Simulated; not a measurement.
# Timings for MgGa25As27: PBE, HSE06 and more

The system is a supercell of composition MgGa25As27 with a charge of −4 per cell. A run at the HSE06 level (53 atoms, 1×1×1 shifted k mesh) finished in 40 s, on one NVIDIA H100 GPU and 2 threads of an AMD EPYC 7R13 (Zen 3). Every run below took under a minute.

Cell: 53 atoms, edges of 12.017 Å, angles of 60°, 23.15 Å³ per atom. Single points with forces, computed with an electronic-structure code. Settings: no spin polarisation. Each one ran with one NVIDIA H100 GPU and 2 threads of an AMD EPYC 7R13 (Zen 3).
- PBE (plane waves to 420 eV with PAW (an earlier set); 2×2×2 shifted mesh): 12 s; gap 0.26 eV, largest force 0.356 eV/Å
- r²SCAN (plane waves to 500 eV with PAW (an earlier set); 1×1×1 shifted mesh): 8.9 s; gap 0.50 eV, largest force 0.436 eV/Å
- HSE06 (plane waves to 420 eV with PAW (an earlier set); 1×1×1 shifted mesh): 40 s; largest force 0.340 eV/Å

No ratio to PBE is drawn for r²SCAN or HSE06, since the runs differ in settings. At one k point in this cell, the results of HSE06 may be off.

Each time is the wall time of a single run on a host shared with other jobs, which makes it rough. Other jobs may have used the GPU too. The program was a development build of December 2026, and later builds may differ in speed. Gaps lie between the cell's highest filled and lowest empty level on the k mesh. The results hold for the settings shown, and need not be converged.
